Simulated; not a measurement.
# Al2Si2H4O9: results and run times by method

The system is a crystal of composition Al2Si2H4O9. A run at the HSE06 level (17 atoms, 4×4×2 k mesh) finished in 30 s, on one NVIDIA H100 GPU and 2 threads of an AMD EPYC 7R13 (Zen 3). Every run below took under five minutes.

Cell: 17 atoms, space group Cm, edges of 5.127, 5.127 and 7.118 Å, angles of 90.9°, 90.9° and 120.2°, 9.51 Å³ per atom. Single points with forces, stress and bands on a path, computed with an electronic-structure code. Settings: no spin polarisation. Hardware for each run: one NVIDIA H100 GPU and 2 threads of an AMD EPYC 7R13 (Zen 3).
- PBE (plane waves to 420 eV with PAW; 6×6×4 mesh): 3.8 s; gap 5.31 eV, pressure 6.3 GPa, largest force 0.421 eV/Å
- r²SCAN (plane waves to 500 eV with PAW; 6×6×4 mesh; also fields on a grid): 4.4 s; gap 6.00 eV, pressure 0.8 GPa, largest force 0.069 eV/Å
- HSE06 (plane waves to 420 eV with PAW; 4×4×2 mesh; also fields on a grid): 30 s; gap 7.19 eV, pressure 0.7 GPa, largest force 0.255 eV/Å
- PBE0 (plane waves to 420 eV with PAW; 4×4×2 mesh; also fields on a grid): 34 s; gap 7.95 eV, pressure 0.6 GPa, largest force 0.250 eV/Å

No ratio to PBE is drawn for r²SCAN, HSE06 or PBE0, since the runs differ in settings.

Starting cell: 17 atoms, space group Cm, edges of 5.171, 5.171 and 7.209 Å, angles of 91.8°, 91.8° and 120.1°, 9.79 Å³ per atom. Relaxation of cell and atoms, computed with an electronic-structure code. Settings: plane waves to 500 eV with PAW; a 6×6×4 k mesh; no spin polarisation. r²SCAN+rVV10 took 62 s on one NVIDIA H100 GPU and 2 threads of an AMD EPYC 7R13 (Zen 3). Result: relaxed volume 9.51 Å³/atom, gap 5.90 eV.

Each time is the wall time of a single run on a shared host, where other jobs can slow it. Other jobs may have used the GPU too. The times of the program are those of a development build of December 2026. Gaps are read on the k mesh, which can miss the band edges. Results belong to these settings; their convergence is not shown here.
